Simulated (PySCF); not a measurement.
# The cost of calculations on C5H7F3

C5H7F3 (SMILES C=CCCC(F)(F)F) has 15 atoms, and is taken here as neutral and with spin multiplicity 1. An NMR calculation at the PBE0/pcSseg-1 level (171 basis functions) took 22 s in PySCF, on 1 thread of an Intel Xeon Platinum 8488C (Sapphire Rapids).

Neighbour distances: C–F 1.34 Å, C–C 1.32 to 1.53 Å, C–H 1.08 to 1.09 Å. NMR calculations with field gradients, run with PySCF 2.14.0 (with in-house routines). Settings: pcSseg-1 (171 functions); density fitting. Each one ran with 1 thread of an Intel Xeon Platinum 8488C (Sapphire Rapids).
- B97-D: 32 s; mean C shielding 87.7 ppm, mean H shielding 28.19 ppm, HOMO–LUMO gap 5.81 eV
- PBE0: 22 s; mean C shielding 91.4 ppm, mean H shielding 28.00 ppm, HOMO–LUMO gap 7.99 eV

No ratio is drawn from the two times, since the runs differ in settings.

Times are wall-clock times, each measured once on a host shared with other jobs, which makes it rough. The results hold for the settings shown, and need not be converged.
